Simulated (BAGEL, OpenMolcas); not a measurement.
# What HF and r²SCANh cost for BBrCl

BBrCl has 3 atoms, and is taken here with a charge of +1 and with spin multiplicity 1. A run at the r²SCANh/def2-TZVP level (116 basis functions) took 38 s in OpenMolcas, on 1 thread of an AMD EPYC 7R43 (Zen 3). Every run below took under a minute.

Neighbour distances: B–Br 1.88 Å, B–Cl 1.69 Å. Single point, computed with OpenMolcas 26.06. Settings: def2-TZVP (116 functions). r²SCANh took 38 s on 1 thread of an AMD EPYC 7R43 (Zen 3). Result: energy −3058.84045 hartree, HOMO–LUMO gap 3.74 eV.

Another geometry was used too. Neighbour distances: B–Br 1.97 Å, B–Cl 1.82 Å. Single point, computed with BAGEL 1.2.2. Settings: cc-pVDZ (59 functions); density fitting with cc-pvtz-jkfit. HF took 1.0 s on 1 thread of an Intel Xeon Platinum 8488C (Sapphire Rapids). Result: energy −3056.23817 hartree, HOMO–LUMO gap 10.05 eV.

The r²SCANh/def2-TZVP run was launched with `pymolcas job.inp > job.log`.

Times are wall-clock times, each measured once on a shared host, where other jobs can slow it. Results belong to these settings; their convergence is not shown here.
